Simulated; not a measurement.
C2HO2: results and run times by method

C2HO2 (SMILES [CH]C(=O)[O-]) has 5 atoms, and is taken here with a charge of −1 and with spin multiplicity 1. A run at the CCSD(T)/def2-SVPD level (94 basis functions) took 27 s, on 1 thread of an AMD EPYC (Zen 3). Every run below took under a minute.

Neighbour distances: C–O 1.24 to 1.32 Å, C–C 1.44 Å, C–H 1.12 Å. Single points, computed with an electronic-structure code. Hardware for each run: 1 thread of an AMD EPYC (Zen 3).

Method   Basis                        Energy (hartree)  Correlation energy (hartree)  HOMO–LUMO gap (eV)  Wall time  Notes
PBE0     def2-TZVPD (163 functions)   −227.04547        –                             5.01                11 s       also forces
MP2      def2-TZVPPD (171 functions)  −226.83528        −0.78773                      –                   12 s       4 frozen orbitals
CCSD(T)  def2-SVPD (94 functions)     −226.48703        −0.69816                      –                   27 s       4 frozen orbitals

No ratio to PBE0/def2-TZVPD is drawn for MP2/def2-TZVPPD or CCSD(T)/def2-SVPD, since the runs differ in settings.

The CCSD(T)/def2-SVPD run was launched with:
    dft run input.yaml --threads 1 --pin off --max-ram 2610MiB --events-out events.jsonl --progress --plain --runs-dir runs

Each time is the wall time of a single run on a host shared with other jobs, which makes it rough. The times of the program are those of a development build of December 2026. Unless noted, its times include a search for a lower state from other starts. The results hold for the settings shown, and need not be converged.
